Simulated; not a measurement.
# The cost of calculations on CFLiS

CFLiS (SMILES F[C]1=[S+][Li-]1) has 4 atoms, and is taken here as neutral and with spin multiplicity 1. A run at the CCSD(T)/def2-TZVPP level (123 basis functions) needed 8.4 s, on 2 threads of an Arm Neoverse V1.

Neighbour distances: C–S 1.66 Å, Li–S 2.38 Å, C–F 1.36 Å, Li–C 1.93 Å. Single points, run with an electronic-structure code. Each one ran with 2 threads of an Arm Neoverse V1.

| Method | Basis | Energy (hartree) | Wall time | Notes |
| --- | --- | --- | --- | --- |
| r²SCAN-D4 | def2-SVP (55 functions) | −543.30866 | 0.87 s | no search from other starts |
| HF | STO-3G (24 functions) | −535.94532 | 0.08 s |  |

No ratio is drawn from the two times, since the runs differ in settings.

Another geometry was used too. Neighbour distances: C–S 1.67 Å, Li–S 2.28 Å, C–F 1.34 Å, Li–C 1.92 Å. Single point, run with an electronic-structure code. Settings: def2-TZVPP (123 functions). CCSD(T) (7 frozen orbitals) took 8.4 s on 2 threads of an Arm Neoverse V1. Result: energy −542.99109 hartree, correlation energy −0.65679 hartree.

The CCSD(T)/def2-TZVPP run was launched with `dft run input.yaml --threads 2 --pin off --max-ram 4350MiB --events-out events.jsonl --progress --plain --runs-dir runs`.

Times are wall-clock times, each measured once on a shared host, where other jobs can slow it. The program was a development build of December 2026, and later builds may differ in speed. Unless noted, its times include a search for a lower state from other starts. Results belong to these settings; their convergence is not shown here.
